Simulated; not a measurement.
# The cost of calculations on CuZnNO

CuZnNO has 4 atoms, and is taken here as neutral and with spin multiplicity 3, which need not be its ground state. A run at the CCSD(T)/def2-TZVP level (155 basis functions) needed 3.4 min, on 2 threads of an Arm Neoverse V2.

Neighbour distances: Cu–Zn 2.31 Å, Cu–N 1.83 Å, N–O 1.20 Å. Single points, computed with an electronic-structure code. Settings: unrestricted. Each one ran with 2 threads of an Arm Neoverse V2.

| Method | Basis | Energy (hartree) | Correlation energy (hartree) | Dipole (D) | Wall time | Notes |
| --- | --- | --- | --- | --- | --- | --- |
| PBE0 | def2-TZVPD (176 functions) | −3549.24835 | – | 5.77 | 13 s | also forces |
| CCSD(T) | def2-TZVP (155 functions) | −3547.65519 | −1.62894 | – | 3.4 min | 12 frozen orbitals |

No cost ratio is given, since the runs differ in settings.

The CCSD(T)/def2-TZVP run was launched with `dft run input.yaml --threads 2 --pin off --max-ram 4350MiB --events-out events.jsonl --progress --plain --runs-dir runs`.

Each time is the wall time of a single run on a shared host, where other jobs can slow it. The program was a development build of December 2026, and later builds may differ in speed. Unless noted, its times include a search for a lower state from other starts. The results hold for the settings shown, and need not be converged.
